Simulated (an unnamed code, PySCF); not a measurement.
# Timings for C4H5NO: KT3 and more

C4H5NO (SMILES Cc1ncco1) has 11 atoms, and is taken here as neutral and with spin multiplicity 1.

Neighbour distances: C–O 1.35 to 1.36 Å, C–N 1.29 to 1.38 Å, C–C 1.35 to 1.48 Å, C–H 1.08 to 1.09 Å. NMR calculations, computed with PySCF 2.14.0 (with in-house routines). Settings: pcSseg-2 (286 functions); density fitting. Each run used 1 thread of an Arm Neoverse V1.

| Method | Mean C shielding (ppm) | Mean H shielding (ppm) | HOMO–LUMO gap (eV) | Wall time | Notes |
| --- | --- | --- | --- | --- | --- |
| KT3 | 73.8 | 27.20 | 4.99 | 48 s |  |
| B97-2 | 69.3 | 27.21 | 6.73 | 31 s |  |
| PBE0 | 68.0 | 27.08 | 7.04 | 33 s | also field gradients |
| ωB97X-D | 66.7 | 27.21 | 10.68 | 40 s |  |

At the same numerical settings on the same kind of machine, ωB97X-D took about 0.84 times as long as KT3. A ratio under one can come from fewer iterations or a quieter host. No ratio to KT3 is drawn for PBE0, since the runs differ in settings.

Another geometry was used too. Neighbour distances: C–O 1.36 Å, C–N 1.30 to 1.38 Å, C–C 1.36 to 1.48 Å, C–H 1.09 to 1.10 Å. Single points, run with the unnamed code. Hardware for each run: 2 threads of an Arm Neoverse V2.

| Method | Basis | Energy (hartree) | Correlation energy (hartree) | Notes |
| --- | --- | --- | --- | --- |
| MP2 | def2-TZVPP (256 functions) | −284.86001 | −1.07320 | 6 frozen orbitals |
| CCSD(T) | def2-SVP (109 functions) | −284.40381 | −0.94213 | 6 frozen orbitals |

Another geometry was used too. Neighbour distances: C–O 1.35 Å, C–N 1.29 to 1.37 Å, C–C 1.36 to 1.48 Å, C–H 1.07 to 1.09 Å. Single point, run with the unnamed code. Settings: def2-SVP (109 functions); no search from other starts. r²SCAN-D4 result: energy −285.02639 hartree, HOMO–LUMO gap 5.37 eV.

The MP2/def2-TZVPP run was launched with `dft run input.yaml --threads 2 --pin off --max-ram 5220MiB --events-out events.jsonl --progress --plain --runs-dir runs`.

Each time is the wall time of a single run on a shared host, where other jobs can slow it. The results hold for the settings shown, and need not be converged.
